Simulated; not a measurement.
Timings for Cs7: PBE, RPA@PBE and more

Cs7 has 7 atoms, and is taken here with a charge of −1 and with spin multiplicity 1. A run at the RPA@PBE/def2-TZVPD level (224 basis functions) took 22 s, on 4 threads of an Arm Neoverse V1, building on an earlier run. Every run below took under a minute.

Neighbour distances: Cs–Cs 5.16 to 6.08 Å. Single points, computed with an electronic-structure code. Settings: def2-TZVPD (224 functions); no search from other starts; core potential; started from an earlier run. Hardware for each run: 4 threads of an Arm Neoverse V1.

Method   Energy (hartree)  Correlation energy (hartree)  HOMO–LUMO gap (eV)  Wall time  Notes
PBE      −141.17168        –                             0.51                13 s       also forces
revPBE   −141.33527        –                             0.50                13 s
r²SCAN   −141.15977        –                             0.55                26 s
B3LYP    −141.15247        –                             0.94                17 s
BHLYP    −140.66739        –                             1.57                17 s
PBE0     −141.10993        –                             1.06                15 s
MP2      −139.85298        −0.86212                      –                   8.5 s      no frozen orbitals
RPA@PBE  −140.28255        −1.31905                      –                   22 s       no frozen orbitals

No ratio to PBE is drawn for the higher levels, since the runs differ in settings.

The RPA@PBE run was launched with:
    dft run in.yaml --threads 4 --pin off --events-out ev --progress --plain --max-ram 4787MiB

Times are wall-clock times, each measured once on a shared host, where other jobs can slow it. The times of the program are those of a development build of December 2026. The results hold for the settings shown, and need not be converged.
